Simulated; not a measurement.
# Timings for CH3S2Si: PBE, CCSD(T) and more

CH3S2Si has 7 atoms, and is taken here with a charge of +1 and with spin multiplicity 1. A run at the CCSD(T)/def2-TZVPP level (199 basis functions) finished in 60 s, on 2 threads of an Arm Neoverse V1.

Neighbour distances include: Si–S 1.90 to 2.34 Å, C–S 1.63 Å, S–H 1.36 Å, Si–H 1.48 Å. Single points, run with an electronic-structure code. Settings: def2-TZVPP (199 functions). Hardware for each run: 2 threads of an Arm Neoverse V1.

| Method | Energy (hartree) | Correlation energy (hartree) | HOMO–LUMO gap (eV) | Wall time | Notes |
| --- | --- | --- | --- | --- | --- |
| PBE-D4 | −1124.89942 | – | – | 2.7 s |  |
| r²SCAN-D4 | −1125.32520 | – | – | 6.0 s |  |
| B3LYP-D4 | −1125.49229 | – | – | 3.7 s |  |
| PBE0-D4 | −1124.98086 | – | 3.86 | 4.1 s |  |
| ωB97M-V | −1125.34099 | – | – | 12 s |  |
| CCSD(T) | −1123.94335 | −0.67747 | – | 60 s | 16 frozen orbitals |

At the same numerical settings on the same kind of machine, r²SCAN-D4 took about 2.2 times as long as PBE-D4, ωB97M-V about 4.2 times and CCSD(T) about 22 times.

The CCSD(T) run was launched with `dft run in.yaml --threads 2 --pin off --events-out ev --progress --plain --max-ram 4352MiB`.

Each time is the wall time of a single run on a host shared with other jobs, which makes it rough. The program was a development build of December 2026, and later builds may differ in speed. Unless noted, its times include a search for a lower state from other starts. Results belong to these settings; their convergence is not shown here.
